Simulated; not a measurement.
# What r²SCAN and PBE0 cost for ZnBSnSiH3

ZnBSnSiH3 has 7 atoms, and is taken here as neutral and with spin multiplicity 3, which need not be its ground state. A run at the PBE0/def2-TZVPD level (214 basis functions) took 46 s, on 2 threads of an Arm Neoverse V2.

Neighbour distances include: Zn–Sn 2.56 Å, Sn–Si 2.59 Å, Zn–Si 2.50 Å, Zn–B 2.29 Å. Single point, computed with an electronic-structure code. Settings: def2-TZVPD (214 functions); unrestricted; core potential. PBE0 took 46 s on 2 threads of an Arm Neoverse V2. Result: energy −2309.37459 hartree.

Neighbour distances include: Zn–Sn 2.56 Å, Sn–Si 2.59 Å, Zn–Si 2.50 Å, Zn–B 2.29 Å. Single point, run with an electronic-structure code. Settings: def2-SVP (104 functions); unrestricted; no search from other starts; core potential. r²SCAN-D4 took 6.9 s on 2 threads of an Arm Neoverse V2. Result: energy −2309.41268 hartree.

The PBE0/def2-TZVPD run was launched with `dft run input.yaml --threads 2 --pin off --max-ram 4350MiB --events-out events.jsonl --progress --plain --runs-dir runs`.

Each time is the wall time of a single run on a shared host, where other jobs can slow it. The program was a development build of December 2026, and later builds may differ in speed. Unless noted, its times include a search for a lower state from other starts. The results hold for the settings shown, and need not be converged.
